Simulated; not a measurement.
The cost of calculations on Ru16C

The system is a supercell of composition Ru16C. A run at the r²SCAN level (17 atoms, 4×4×2 k mesh) took 23 s, on 8 threads of an Intel Xeon Platinum 8259CL (Cascade Lake). Every run below took under a minute.

Cell: 17 atoms, edges of 5.445, 5.445 and 8.574 Å, angles of 90°, 90° and 120°, 12.95 Å³ per atom. Single points with forces, computed with an electronic-structure code. Settings: a 4×4×2 k mesh; no spin polarisation. Each run used 8 threads of an Intel Xeon Platinum 8259CL (Cascade Lake).

Method  Basis                         Gap (eV)  Largest force (eV/Å)  Wall time
LDA     PAW (an earlier set), 420 eV  none      0.057                 9.3 s
PBEsol  PAW (an earlier set), 420 eV  none      0.031                 10 s
r²SCAN  PAW (an earlier set), 500 eV  none      0.093                 23 s

No ratio to LDA is drawn for r²SCAN, since the runs differ in settings.

The r²SCAN run was launched with:
    dft run input.yaml --threads 8 --pin off --max-ram 18841MiB --backend cpu --events-out ev --progress --plain --runs-dir out

Times are wall-clock times, each measured once on a host shared with other jobs, which makes it rough. The program was a development build of December 2026, and later builds may differ in speed. Results belong to these settings; their convergence is not shown here.
